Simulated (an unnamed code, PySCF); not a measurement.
# Timings for C4H7P: r²SCAN, CCSD(T) and more

C4H7P (SMILES C1=CCPC1) has 12 atoms, and is taken here as neutral and with spin multiplicity 1. A run at the CCSD(T)/def2-SVP level (109 basis functions) took 7.8 s in the unnamed code, on 2 threads of an Arm Neoverse V2.

Neighbour distances: C–P 1.89 Å, C–C 1.34 to 1.51 Å, P–H 1.43 Å, C–H 1.10 to 1.11 Å. Single points, computed with the unnamed code. Each one ran with 2 threads of an Arm Neoverse V2.

| Method | Basis | Energy (hartree) | Correlation energy (hartree) | Wall time | Notes |
| --- | --- | --- | --- | --- | --- |
| MP2 | def2-TZVPP (264 functions) | −497.14094 | −0.81153 | 5.4 s | 9 frozen orbitals |
| CCSD(T) | def2-SVP (109 functions) | −496.78538 | −0.74517 | 7.8 s | 9 frozen orbitals |

No ratio is drawn from the two times, since the runs differ in settings.

Another geometry was used too. Neighbour distances: C–P 1.87 Å, C–C 1.32 to 1.50 Å, P–H 1.41 Å, C–H 1.08 to 1.10 Å. NMR calculation with field gradients and fields on a grid, computed with PySCF 2.14.0 (with in-house routines). Settings: pcSseg-1 (127 functions); density fitting; PBE0. Result: mean C shielding 100.8 ppm, mean H shielding 28.01 ppm, HOMO–LUMO gap 7.26 eV.

Neighbour distances: C–P 1.87 Å, C–C 1.32 to 1.50 Å, P–H 1.41 Å, C–H 1.08 to 1.10 Å. Single point, run with the unnamed code. Settings: def2-SVP (109 functions); no search from other starts. r²SCAN-D4 took 2.0 s on 2 threads of an Arm Neoverse V2. Result: energy −497.62103 hartree.

The CCSD(T)/def2-SVP run was launched with `dft run input.yaml --threads 2 --pin off --max-ram 4350MiB --events-out events.jsonl --progress --plain --runs-dir runs`.

Each time is the wall time of a single run on a shared host, where other jobs can slow it. The times of the unnamed code are those of a development build of December 2026. Unless noted, its times include a search for a lower state from other starts. Results belong to these settings; their convergence is not shown here.
